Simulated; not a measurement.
# The cost of calculations on C3H6BrGaO

C3H6BrGaO has 12 atoms, and is taken here as neutral and with spin multiplicity 1. A run at the CCSD(T)/def2-SVP level (150 basis functions) took 2.3 min, on 2 threads of an Intel Xeon at 2.5 GHz (Skylake/Cascade Lake). Every run below took under five minutes.

Neighbour distances include: Ga–Br 3.02 Å, C–Br 1.98 Å, Ga–O 1.83 Å, Ga–C 1.97 Å. Single points, computed with an electronic-structure code. Each run used 2 threads of an Intel Xeon at 2.5 GHz (Skylake/Cascade Lake).
- MP2 (def2-TZVPP, 304 functions; 22 frozen orbitals): 40 s; energy −4688.92846 hartree, correlation energy −1.23477 hartree
- CCSD(T) (def2-SVP, 150 functions; 22 frozen orbitals): 2.3 min; energy −4688.00570 hartree, correlation energy −1.10009 hartree

No ratio is drawn from the two times, since the runs differ in settings.

Another geometry was used too. Neighbour distances include: Ga–Br 2.67 Å, C–Br 2.00 Å, Ga–O 1.73 Å, Ga–C 2.02 Å. Single point, computed with an electronic-structure code. Settings: def2-SVP (150 functions); no search from other starts. r²SCAN-D4 took 7.8 s on 2 threads of an Intel Xeon at 2.5 GHz (Skylake/Cascade Lake). Result: energy −4691.31670 hartree, HOMO–LUMO gap 3.92 eV.

The CCSD(T)/def2-SVP run was launched with `dft run input.yaml --threads 2 --pin off --max-ram 5220MiB --events-out events.jsonl --progress --plain --runs-dir runs`.

Each time is the wall time of a single run on a shared host, where other jobs can slow it. The program was a development build of December 2026, and later builds may differ in speed. Unless noted, its times include a search for a lower state from other starts. The results hold for the settings shown, and need not be converged.
